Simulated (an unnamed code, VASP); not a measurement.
# What r²SCAN cost for TlSb2As

The system is a crystal of composition TlSb2As. A relaxation of cell and atoms at the r²SCAN+rVV10 level (8 atoms, 6×6×4 k mesh) finished in 7.4 min in the unnamed code, on 4 threads of an Arm Neoverse V1.

Starting cell: 8 atoms, space group Cmcm, edges of 9.458, 9.458 and 5.237 Å, angles of 90°, 90° and 148.5°, 30.56 Å³ per atom. Relaxation of cell and atoms, run with the unnamed code. Settings: plane waves to 500 eV with PAW; a 6×6×4 k mesh; no spin polarisation. r²SCAN+rVV10 took 7.4 min on 4 threads of an Arm Neoverse V1. Result: relaxed volume 29.44 Å³/atom, no gap.

The cell is the same as at the start above. Single point with forces, stress and fields on a grid, run with VASP 6.6.1. Settings: plane waves to 500 eV with PAW (As, Sb, Tl_d); a 4×4×4 k mesh; no spin polarisation; PBEsol with 1 MPI rank on an Intel Xeon. Result: no gap, pressure 0.1 GPa, largest force 0.009 eV/Å.

The r²SCAN+rVV10 run was launched with `dft run input.yaml --threads 4 --pin off --max-ram 4608MiB --backend cpu --events-out ev --progress --plain --runs-dir out`.

Each time is the wall time of a single run on a host shared with other jobs, which makes it rough. The times of the unnamed code are those of a development build of December 2026. Results belong to these settings; their convergence is not shown here.
